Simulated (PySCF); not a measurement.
# Si2H6OF2: results and run times by method

Si2H6OF2 has 11 atoms, and is taken here as neutral and with spin multiplicity 1. A run at the CCSD(T)/def2-SVP level (108 basis functions) finished in 2.0 min in PySCF, on 2 threads of an Intel Xeon Platinum 8259CL (Cascade Lake).

Neighbour distances: Si–F 1.60 to 1.90 Å, Si–O 1.68 to 1.80 Å, Si–H 1.47 to 1.50 Å, O–H 1.11 Å. The geometry comes from a search for a transition state. Single points, run with PySCF 2.14.0. Settings: density fitting. Each run used 2 threads of an Intel Xeon Platinum 8259CL (Cascade Lake).

| Method | Basis | Energy (hartree) | Correlation energy (hartree) | HOMO–LUMO gap (eV) | Dipole (D) | Wall time | Notes |
| --- | --- | --- | --- | --- | --- | --- | --- |
| PBE-D4 | def2-TZVPP (261 functions) | −857.18878 | – | 5.65 | 3.67 | 29 s |  |
| SVWN5 | def2-TZVPP (261 functions) | −853.61960 | – | 5.44 | 3.74 | 19 s |  |
| r²SCAN-D4 | def2-TZVPP (261 functions) | −857.59580 | – | 6.42 | 3.75 | 48 s |  |
| B3LYP-D4 | def2-TZVPP (261 functions) | −857.82662 | – | 7.56 | 3.86 | 22 s |  |
| PBE0-D4 | def2-TZVPP (261 functions) | −857.24777 | – | 7.94 | 3.86 | 23 s |  |
| ωB97M-V | def2-TZVPP (261 functions) | −857.64097 | – | 11.95 | 3.85 | 1.9 min |  |
| PBE-QIDH | def2-TZVPP (261 functions) | −857.04714 | – | – | – | 20 s | 13 frozen orbitals |
| MP2 | def2-TZVPP (261 functions) | −856.38254 | −1.02509 | – | – | 5.4 s | 13 frozen orbitals |
| CCSD(T) | def2-SVP (108 functions) | −855.62813 | −0.84254 | – | – | 2.0 min | 13 frozen orbitals |

On like hardware and at like settings, ωB97M-V/def2-TZVPP took about 3.9 times as long as PBE-D4/def2-TZVPP, PBE-QIDH/def2-TZVPP about 0.70 times and MP2/def2-TZVPP about 0.19 times. A ratio under one can come from fewer iterations or a quieter host. No ratio to PBE-D4/def2-TZVPP is drawn for CCSD(T)/def2-SVP, since the runs differ in settings.

The CCSD(T)/def2-SVP run was launched with `python input.py`.

Times are wall-clock times, each measured once on a host shared with other jobs, which makes it rough. The results hold for the settings shown, and need not be converged.
